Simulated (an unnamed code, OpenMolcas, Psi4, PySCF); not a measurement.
# Timings for BeF2: PBE, r²SCAN and more

BeF2 (SMILES [F][Be][F]) has 3 atoms, and is taken here as neutral and with spin multiplicity 3, which need not be its ground state. A run at the r²SCAN/cc-pV5Z level (273 basis functions) needed 2.9 min in the unnamed code, on 2 threads of an Intel Xeon at 2.5 GHz (Skylake/Cascade Lake).

Neighbour distances: Be–F 1.37 Å. Single points, computed with the unnamed code. Settings: unrestricted.

| Method | Basis | Energy (hartree) | Correlation energy (hartree) | Wall time | Hardware | Notes |
| --- | --- | --- | --- | --- | --- | --- |
| PBE | STO-3G (15 functions) | −210.96084 | – | 21 s | 1 thread, Arm Neoverse V1 |  |
| revPBE | STO-3G (15 functions) | −211.12624 | – | 26 s | 1 thread, Arm Neoverse V1 |  |
| r²SCAN | cc-pV5Z (273 functions) | −214.28054 | – | 2.9 min | 2 threads, Intel Xeon at 2.5 GHz (Skylake/Cascade Lake) |  |
| HF | STO-3G (15 functions) | −210.32496 | – | 0.32 s | 1 thread, Arm Neoverse V1 |  |
| B3LYP | STO-3G (15 functions) | −211.16052 | – | 5.1 s | 1 thread, Arm Neoverse V1 |  |
| HSE06 | STO-3G (15 functions) | −210.97029 | – | 18 s | 1 thread, Arm Neoverse V1 |  |
| PBE0 | STO-3G (15 functions) | −210.97720 | – | 5.7 s | 1 thread, Arm Neoverse V1 |  |
| B2PLYP | STO-3G (15 functions) | −210.91232 | – | 30 s | 1 thread, Arm Neoverse V1 | 2 frozen orbitals |
| MP2 | STO-3G (15 functions) | −210.38395 | −0.05898 | 0.91 s | 1 thread, Arm Neoverse V1 | 2 frozen orbitals |
| RPA@PBE | STO-3G (15 functions) | −210.53495 | −0.27299 | 42 s | 1 thread, Arm Neoverse V1 | 2 frozen orbitals |
| BCCD(T) | STO-3G (15 functions) | −210.42136 | −0.09639 | 1.5 s | 1 thread, Arm Neoverse V1 | 2 frozen orbitals |
| full CI | STO-3G (15 functions) | −210.42503 | – | 7.8 s | 1 thread, Arm Neoverse V1 | 2 frozen orbitals |

No ratio to PBE/STO-3G is drawn for the higher levels, because of different hardware or settings or searches for a lower state. MP2/STO-3G gives 61 % of the correlation energy of BCCD(T)/STO-3G.

The geometry is the same as above. Single points, run with PySCF 2.14.0. Settings: STO-3G (15 functions); unrestricted.

| Method | Energy (hartree) | Correlation energy (hartree) | Dipole (D) | Hardware | Notes |
| --- | --- | --- | --- | --- | --- |
| PBE | −210.96083 | – | 0.09 | 1 thread, Arm Neoverse V1 |  |
| r²SCAN | −211.11050 | – | 0.14 | 1 thread, Arm Neoverse V1 |  |
| B3LYP | −211.16051 | – | 0.12 | 1 thread, Arm Neoverse V1 |  |
| B2PLYP | −210.91812 | – | – | 1 thread, Intel Xeon Platinum 8488C (Sapphire Rapids) | 2 frozen orbitals |
| MP2 | −210.37596 | −0.07413 | – | 1 thread, Arm Neoverse V1 | 2 frozen orbitals |
| CCSD(T) | −210.42190 | −0.12008 | – | 1 thread, Arm Neoverse V1 | 2 frozen orbitals |
| CCSDT | −210.42558 | −0.12375 | – | 1 thread, Arm Neoverse V1 | 2 frozen orbitals |

CCSDT lies 3.68 millihartree below CCSD(T).

The geometry is the same as above. Single points, run with Psi4 1.11. Settings: def2-TZVPPD (102 functions); unrestricted. Hardware for each run: 1 thread of an Intel Xeon Platinum 8259CL (Cascade Lake).

| Method | Energy (hartree) | Correlation energy (hartree) | Dipole (D) | Notes |
| --- | --- | --- | --- | --- |
| ωB97X-V | −214.24732 | – | 0.11 |  |
| DSD-PBEP86 | −214.03974 | – | – | 2 frozen orbitals; density fitting for correlation |
| MP3 | −213.96343 | −0.56954 | – | 2 frozen orbitals |

No ratio to ωB97X-V is drawn for DSD-PBEP86 or MP3, since the runs differ in settings.

The geometry is the same as above. Single points, run with OpenMolcas 26.06. Settings: STO-3G (15 functions); unrestricted. Each run used 1 thread of an Arm Neoverse V1.

| Method | Energy (hartree) | Dipole (D) |
| --- | --- | --- |
| PBE | −210.96084 | 0.13 |
| r²SCAN | −211.11052 | 0.29 |
| HF | −210.32496 | 4.07 |
| PBE0 | −210.97720 | 0.22 |

The r²SCAN/cc-pV5Z run was launched with `dft run input.yaml --threads 2 --pin off --max-ram 5400MiB --backend cpu --events-out ev --progress --plain --runs-dir out`.

Times are wall-clock times, each measured once on a host shared with other jobs, which makes it rough. The unnamed code was a development build of December 2026, and later builds may differ in speed. Unless noted, its times include a search for a lower state from other starts. Results belong to these settings; their convergence is not shown here.
